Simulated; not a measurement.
# C5H8NS: results and run times by method

C5H8NS (SMILES Cc1csc[n+]1C) has 15 atoms, and is taken here with a charge of +1 and with spin multiplicity 1. A run at the CCSD(T)/def2-SVP level (142 basis functions) needed 27 s, on 4 threads of an Arm Neoverse V1. Every run below took under a minute.

Neighbour distances: C–S 1.69 to 1.72 Å, C–N 1.33 to 1.47 Å, C–C 1.37 to 1.49 Å, C–H 1.09 to 1.10 Å. Single points, run with an electronic-structure code. Each run used 4 threads of an Arm Neoverse V1.

| Method | Basis | Energy (hartree) | Correlation energy (hartree) | Wall time | Notes |
| --- | --- | --- | --- | --- | --- |
| MP2 | def2-TZVPP (340 functions) | −647.04619 | −1.19090 | 11 s | 11 frozen orbitals |
| CCSD(T) | def2-SVP (142 functions) | −646.50778 | −1.06885 | 27 s | 11 frozen orbitals |

No ratio is drawn from the two times, since the runs differ in settings.

Another geometry was used too. Neighbour distances: C–S 1.68 to 1.71 Å, C–N 1.32 to 1.44 Å, C–C 1.36 to 1.48 Å, C–H 1.07 to 1.09 Å. Single point, run with an electronic-structure code. Settings: def2-SVP (142 functions); no search from other starts. r²SCAN-D4 took 2.4 s on 4 threads of an Arm Neoverse V1. Result: energy −647.57127 hartree.

The CCSD(T)/def2-SVP run was launched with `dft run input.yaml --threads 4 --pin off --max-ram 7830MiB --events-out events.jsonl --progress --plain --runs-dir runs`.

Times are wall-clock times, each measured once on a host shared with other jobs, which makes it rough. The program was a development build of December 2026, and later builds may differ in speed. Unless noted, its times include a search for a lower state from other starts. The results hold for the settings shown, and need not be converged.
